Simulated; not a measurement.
# Timings for Cu36Si: LDA, r²SCAN and more

The system is a supercell of composition Cu36Si. A run at the r²SCAN level (37 atoms, 3×3×2 k mesh) took 19 s, on one NVIDIA H100 GPU and 2 threads of an AMD EPYC 7R13 (Zen 3). Every run below took under a minute.

Cell: 37 atoms, edges of 7.701, 7.701 and 10.268 Å, angles of 60°, 11.64 Å³ per atom. Single points with forces, computed with an electronic-structure code. Settings: a 3×3×2 k mesh; no spin polarisation. Each run used one NVIDIA H100 GPU and 2 threads of an AMD EPYC 7R13 (Zen 3).
- LDA (plane waves to 420 eV with PAW (an earlier set)): 30 s; no gap, largest force 0.150 eV/Å
- PBEsol (plane waves to 420 eV with PAW (an earlier set)): 21 s; no gap, largest force 0.085 eV/Å
- r²SCAN (plane waves to 500 eV with PAW (an earlier set)): 19 s; no gap, largest force 0.081 eV/Å

No ratio to LDA is drawn for r²SCAN, since the runs differ in settings.

Times are wall-clock times, each measured once on a host shared with other jobs, which makes it rough. Other jobs may have used the GPU too. The program was a development build of December 2026, and later builds may differ in speed. Results belong to these settings; their convergence is not shown here.
